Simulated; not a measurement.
# How long does HSE06 take for Mo31InS64?

The system is a supercell of composition Mo31InS64 with a charge of −1 per cell. A run at the HSE06 level (96 atoms, 1×1×1 shifted k mesh) needed 2.6 min, on one NVIDIA H100 GPU and 5 threads of an AMD EPYC 7R13 (Zen 3), building on an earlier run. Every run below took under five minutes.

Cell: 96 atoms, edges of 12.489, 12.489 and 12.083 Å, angles of 90°, 90° and 120°, 17.00 Å³ per atom. Single points with forces, computed with an electronic-structure code. Settings: spin-polarised; total moment held. Hardware for each run: one NVIDIA H100 GPU and 5 threads of an AMD EPYC 7R13 (Zen 3).

| Method | Basis | k mesh | Gap (eV) | Largest force (eV/Å) | Net moment (μB) | Wall time | Notes |
| --- | --- | --- | --- | --- | --- | --- | --- |
| PBE | PAW (an earlier set), 420 eV | 2×2×2 shifted | 0.02 | 0.095 | 2.00 | 40 s | started from an earlier run; also populations, field gradients and analysis of states |
| r²SCAN | PAW (an earlier set), 500 eV | 1×1×1 shifted | 0.23 | 0.260 | 2.00 | 8.8 s |  |
| HSE06 | PAW (an earlier set), 420 eV | 1×1×1 shifted | – | 0.621 | – | 2.6 min | started from an earlier run; also populations, field gradients and analysis of states |

No ratio to PBE is drawn for r²SCAN or HSE06, since the runs differ in settings. At one k point in this cell, the results of HSE06 may be off.

Each time is the wall time of a single run on a shared host, where other jobs can slow it. Other jobs may have used the GPU too. The program was a development build of December 2026, and later builds may differ in speed. With spin, its times can include a search for a lower state. Gaps lie between the cell's highest filled and lowest empty level on the k mesh. The results hold for the settings shown, and need not be converged.
